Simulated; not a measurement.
# C2H6NNa at 4 levels of theory: results, times and hardware

C2H6NNa (SMILES [CH2]C[NH2+][Na]) has 10 atoms, and is taken here with a charge of +1 and with spin multiplicity 2. A run at the CCSD(T)/def2-SVP level (87 basis functions) finished in 28 s, on 2 threads of an Intel Xeon at 2.5 GHz (Skylake/Cascade Lake).

Neighbour distances include: Na–N 2.34 Å, C–N 1.50 Å, C–C 1.48 Å, N–H 1.03 Å. Single points, run with an electronic-structure code. Settings: unrestricted. Each one ran with 2 threads of an Intel Xeon at 2.5 GHz (Skylake/Cascade Lake).

| Method | Basis | Energy (hartree) | Correlation energy (hartree) | Wall time | Notes |
| --- | --- | --- | --- | --- | --- |
| PBE0 | def2-TZVPD (200 functions) | −296.41918 | – | 14 s | also forces |
| MP2 | def2-TZVPP (209 functions) | −296.08901 | −0.69966 | 11 s | 4 frozen orbitals |
| CCSD(T) | def2-SVP (87 functions) | −295.67566 | −0.49136 | 28 s | 4 frozen orbitals |

No ratio to PBE0/def2-TZVPD is drawn for MP2/def2-TZVPP or CCSD(T)/def2-SVP, since the runs differ in settings.

Another geometry was used too. Neighbour distances include: Na–N 2.44 Å, C–N 1.49 Å, C–C 1.46 Å, N–H 1.02 Å. Single point, run with an electronic-structure code. Settings: def2-SVP (87 functions); unrestricted; no search from other starts. r²SCAN-D4 took 5.7 s on 2 threads of an Intel Xeon at 2.5 GHz (Skylake/Cascade Lake). Result: energy −296.36620 hartree.

The CCSD(T)/def2-SVP run was launched with `dft run input.yaml --threads 2 --pin off --max-ram 4350MiB --events-out events.jsonl --progress --plain --runs-dir runs`.

Times are wall-clock times, each measured once on a host shared with other jobs, which makes it rough. The times of the program are those of a development build of December 2026. Unless noted, its times include a search for a lower state from other starts. The results hold for the settings shown, and need not be converged.
